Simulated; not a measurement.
# C5H15NSi: results and run times by method

C5H15NSi has 22 atoms, and is taken here with a charge of +1 and with spin multiplicity 2. A run at the BCCD(T)/def2-TZVP level (313 basis functions) needed 64 s, on one NVIDIA H100 GPU and 2 threads of an AMD EPYC 7R13 (Zen 3). Every run below took under five minutes.

Neighbour distances include: Si–N 1.74 Å, Si–C 1.88 Å, C–N 1.47 Å, C–C 1.53 to 1.54 Å. Single points, computed with an electronic-structure code. Settings: def2-TZVP (313 functions); unrestricted; no search from other starts. Hardware for each run: one NVIDIA H100 GPU and 2 threads of an AMD EPYC 7R13 (Zen 3).

| Method | Energy (hartree) | Correlation energy (hartree) | Wall time | Notes |
| --- | --- | --- | --- | --- |
| PBE-D4 | −543.14670 | – | 2.6 s | started from an earlier run |
| PBE0-D4 | −543.21458 | – | 3.0 s |  |
| BCCD(T) | −542.60068 | −1.28064 | 64 s | 11 frozen orbitals |

No ratio to PBE-D4 is drawn for PBE0-D4 or BCCD(T), since the runs differ in settings.

The BCCD(T) run was launched with `dft run in.yaml --threads 2 --pin off --events-out ev --progress --plain --max-ram 20480MiB --backend cuda --devices 0, --max-vram 18GiB`.

Times are wall-clock times, each measured once on a host shared with other jobs, which makes it rough. Other jobs may have used the GPU too. The program was a development build of December 2026, and later builds may differ in speed. The results hold for the settings shown, and need not be converged.
